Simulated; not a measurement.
# GeH5O: results and run times by method

GeH5O has 7 atoms, and is taken here as neutral and with spin multiplicity 2. A run at the CCSDT(Q)/cc-pVDZ level (66 basis functions) finished in 11 s, on one NVIDIA H100 GPU and 2 threads of an AMD EPYC 7R13 (Zen 3). Every run below took under a minute.

Neighbour distances: Ge–H 1.53 Å, O–H 0.97 to 1.19 Å. No bond of normal length joins GeH3 and H2O, which come within 2.05 Å. The geometry need not be a minimum. Single points, computed with an electronic-structure code. Settings: cc-pVDZ (66 functions).

| Method | Energy (hartree) | Correlation energy (hartree) | Dipole (D) | Wall time | Hardware | Notes |
| --- | --- | --- | --- | --- | --- | --- |
| PBE | −2154.70584 | – | – | 2.9 s | 1 thread, AMD EPYC 7R13 (Zen 3) | unrestricted |
| r²SCAN | −2155.06129 | – | 2.04 | 4.0 s | 1 thread, AMD EPYC 7R13 (Zen 3) | unrestricted; also forces |
| HF | −2153.01558 | – | – | 1.2 s | 1 thread, AMD EPYC 7R13 (Zen 3) | unrestricted |
| B3LYP | −2155.16268 | – | – | 2.5 s | 1 thread, AMD EPYC 7R13 (Zen 3) | unrestricted |
| PBE0 | −2154.76311 | – | 2.10 | 3.1 s | 1 thread, AMD EPYC 7R13 (Zen 3) | unrestricted; also forces |
| r²SCAN0 | −2155.03000 | – | – | 4.5 s | 1 thread, AMD EPYC 7R13 (Zen 3) | unrestricted |
| B2PLYP | −2154.61307 | – | – | 4.0 s | 1 thread, AMD EPYC 7R13 (Zen 3) | 15 frozen orbitals; unrestricted |
| RPA@PBE | −2153.51692 | −0.53669 | – | 5.5 s | 1 thread, AMD EPYC 7R13 (Zen 3) | 15 frozen orbitals; unrestricted |
| SC-NEVPT2(3,3) | −2153.32176 | – | – | 6.0 s | 1 thread, AMD EPYC 7R13 (Zen 3) | frozen core; restricted open-shell |
| CCSD(T) | −2153.36204 | −0.34646 | – | 15 s | 1 thread, AMD EPYC 7R13 (Zen 3) | 15 frozen orbitals; unrestricted; also forces |
| CCSDT(Q) | −2153.36372 | −0.34813 | – | 11 s | 1 × NVIDIA H100 + 2 threads, AMD EPYC 7R13 (Zen 3) | 15 frozen orbitals; unrestricted |

No ratio to PBE is drawn for the higher levels, because of different hardware or settings or searches for a lower state. CCSDT(Q) lies 1.68 millihartree below CCSD(T).

The CCSDT(Q) run was launched with `dft run in.yaml --threads 2 --pin off --events-out ev --progress --plain --max-ram 24576MiB --backend cuda --devices 0, --max-vram 18GiB`.

Each time is the wall time of a single run on a shared host, where other jobs can slow it. Other jobs may have used the GPU too. The times of the program are those of a development build of December 2026. Unless noted, its times include a search for a lower state from other starts. Results belong to these settings; their convergence is not shown here.
